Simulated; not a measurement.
# How long does PBE0 take for C10H9NO2W?

C10H9NO2W has 23 atoms, and is taken here with a charge of −1 and with spin multiplicity 2. A run at the PBE0-D4/def2-SVP level (259 basis functions) took 45 s, on 4 threads of an Arm Neoverse V1. Every run below took under five minutes.

Neighbour distances include: W–N 2.07 Å, W–C 1.98 to 2.37 Å, C–O 1.17 to 1.18 Å, C–N 1.18 Å. Single points, run with an electronic-structure code. Settings: def2-SVP (259 functions); unrestricted; no search from other starts; core potential. Each run used 4 threads of an Arm Neoverse V1.
- PBE-D4 (started from an earlier run): 42 s; energy −657.76987 hartree
- r²SCAN-D4 (started from an earlier run): 1.7 min; energy −658.10497 hartree
- PBE0-D4: 45 s; energy −657.71406 hartree

No ratio to PBE-D4 is drawn for r²SCAN-D4 or PBE0-D4, because of different settings or a start from an earlier run. The highest filled level lies above zero in at least one run, where the extra charge is then held only by the finite basis.

The PBE0-D4 run was launched with `dft run in.yaml --threads 4 --pin off --events-out ev --progress --plain --max-ram 6963MiB`.

Times are wall-clock times, each measured once on a host shared with other jobs, which makes it rough. The times of the program are those of a development build of December 2026. The results hold for the settings shown, and need not be converged.
